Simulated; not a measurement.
# What r²SCAN and CCSD(T) cost for C3H9MgNO

C3H9MgNO has 15 atoms, and is taken here as neutral and with spin multiplicity 1. A run at the CCSD(T)/def2-SVP level (133 basis functions) took 53 s, on 2 threads of an Arm Neoverse V1. Every run below took under a minute.

Neighbour distances include: Mg–O 1.78 Å, Mg–N 1.89 Å, C–O 1.37 Å, C–C 1.52 to 1.53 Å. Single points, computed with an electronic-structure code. Hardware for each run: 2 threads of an Arm Neoverse V1.

| Method | Basis | Energy (hartree) | Correlation energy (hartree) | Wall time | Notes |
| --- | --- | --- | --- | --- | --- |
| MP2 | def2-TZVPP (313 functions) | −449.10496 | −1.18607 | 12 s | 6 frozen orbitals |
| CCSD(T) | def2-SVP (133 functions) | −448.47362 | −0.90980 | 53 s | 6 frozen orbitals |

No ratio is drawn from the two times, since the runs differ in settings.

Another geometry was used too. Neighbour distances include: Mg–O 1.74 Å, Mg–N 1.90 Å, C–O 1.37 Å, C–C 1.52 to 1.54 Å. Single point, run with an electronic-structure code. Settings: def2-SVP (133 functions); no search from other starts. r²SCAN-D4 took 3.3 s on 2 threads of an Arm Neoverse V1. Result: energy −449.38987 hartree, HOMO–LUMO gap 3.06 eV.

The CCSD(T)/def2-SVP run was launched with `dft run input.yaml --threads 2 --pin off --max-ram 6090MiB --events-out events.jsonl --progress --plain --runs-dir runs`.

Times are wall-clock times, each measured once on a host shared with other jobs, which makes it rough. The times of the program are those of a development build of December 2026. Unless noted, its times include a search for a lower state from other starts. Results belong to these settings; their convergence is not shown here.
